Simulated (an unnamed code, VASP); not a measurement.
# What r²SCAN cost for Pt2SiN4

The system is a crystal of composition Pt2SiN4. A relaxation of cell and atoms at the r²SCAN+rVV10 level (7 atoms, 6×6×6 k mesh) needed 31 s in the unnamed code, on 4 threads of an Intel Xeon Platinum 8375C (Ice Lake).

Starting cell: 7 atoms, space group I422, edges of 4.573 Å, angles of 108.5°, 108.5° and 111.4°, 10.51 Å³ per atom. Relaxation of cell and atoms, run with the unnamed code. Further output: fields on a grid. Settings: plane waves to 500 eV with PAW; a 6×6×6 k mesh; no spin polarisation. r²SCAN+rVV10 took 31 s on 4 threads of an Intel Xeon Platinum 8375C (Ice Lake). Result: relaxed volume 10.50 Å³/atom, no gap.

The cell is the same as at the start above. Single point with forces, stress and fields on a grid, computed with VASP 6.6.1. Settings: plane waves to 520 eV with PAW (N, Pt, Si); a 6×6×6 k mesh; no spin polarisation; PBEsol. Result: no gap, pressure 0.0 GPa, largest force 0.034 eV/Å.

The r²SCAN+rVV10 run was launched with `dft run input.yaml --threads 4 --pin off --max-ram 4608MiB --backend cpu --events-out ev --progress --plain --runs-dir out`.

Each time is the wall time of a single run on a host shared with other jobs, which makes it rough. The unnamed code was a development build of December 2026, and later builds may differ in speed. Results belong to these settings; their convergence is not shown here.
